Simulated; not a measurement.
# Ru14 at 2 levels of theory: results, times and hardware

The system is a slab of composition Ru14. A relaxation of the atoms at the r²SCAN level (14 atoms, 13×6×1 k mesh) needed 15 min, on 4 threads of an AMD EPYC 7R43 (Zen 3).

Starting cell: 14 atoms, edges of 2.702, 6.333 and 24.984 Å, angles of 90°. Relaxation of the atoms, run with an electronic-structure code. Further output: fields on a grid. Settings: plane waves to 500 eV with PAW; a 13×6×1 k mesh; no spin polarisation. r²SCAN took 15 min on 4 threads of an AMD EPYC 7R43 (Zen 3). Result: no gap.

Another structure of this composition: 14 atoms, edges of 2.691, 4.248 and 30.759 Å, angles of 90°. Single point with forces, run with an electronic-structure code. Settings: plane waves to 420 eV with PAW (an earlier set); a 12×8×1 k mesh; no spin polarisation. PBEsol took 93 s on 2 threads of an Intel Xeon at 2.3 GHz. Result: no gap, largest force 0.945 eV/Å.

The forces show that the atoms are well away from equilibrium.

The r²SCAN run was launched with `dft run input.yaml --threads 4 --pin off --max-ram 10240MiB --backend cpu --events-out ev --progress --plain --runs-dir out`.

Times are wall-clock times, each measured once on a host shared with other jobs, which makes it rough. The times of the program are those of a development build of December 2026. The results hold for the settings shown, and need not be converged.
